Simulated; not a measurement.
# What PBE and CCSD(T) cost for C3H6O

C3H6O has 10 atoms, and is taken here with a charge of +1 and with spin multiplicity 2. A run at the CCSD(T)/def2-TZVPP level (208 basis functions) took 3.1 min, on 4 threads of an Arm Neoverse V1. Every run below took under five minutes.

Neighbour distances: C–O 1.36 Å, C–C 1.33 to 1.49 Å, O–H 0.96 Å, C–H 1.08 to 1.09 Å. Single points, run with an electronic-structure code. Settings: unrestricted. Hardware for each run: 4 threads of an Arm Neoverse V1.

| Method | Basis | Energy (hartree) | Correlation energy (hartree) | Wall time | Notes |
| --- | --- | --- | --- | --- | --- |
| PBE-D4 | def2-TZVPP (208 functions) | −192.65199 | – | 2.0 s |  |
| r²SCAN-D4 | def2-TZVPP (208 functions) | −192.78217 | – | 4.2 s |  |
| B3LYP-D4 | def2-TZVPP (208 functions) | −192.90130 | – | 2.7 s |  |
| PBE0-D4 | def2-TZVPP (208 functions) | −192.66538 | – | 2.6 s |  |
| ωB97M-V | def2-TZVPP (208 functions) | −192.79889 | – | 8.5 s |  |
| B2PLYP | def2-TZVPP (208 functions) | −192.72521 | – | 4.1 s | 4 frozen orbitals |
| MP2 | def2-QZVPP (408 functions) | −192.48196 | −0.73902 | 16 s | 4 frozen orbitals |
| CCSD(T) | def2-TZVPP (208 functions) | −192.49025 | −0.75617 | 3.1 min | 4 frozen orbitals |

No ratio to PBE-D4/def2-TZVPP is drawn for the higher levels, because of different settings or searches for a lower state.

The CCSD(T)/def2-TZVPP run was launched with `dft run in.yaml --threads 4 --pin off --events-out ev --progress --plain --max-ram 10444MiB`.

Times are wall-clock times, each measured once on a host shared with other jobs, which makes it rough. The program was a development build of December 2026, and later builds may differ in speed. Unless noted, its times include a search for a lower state from other starts. Results belong to these settings; their convergence is not shown here.
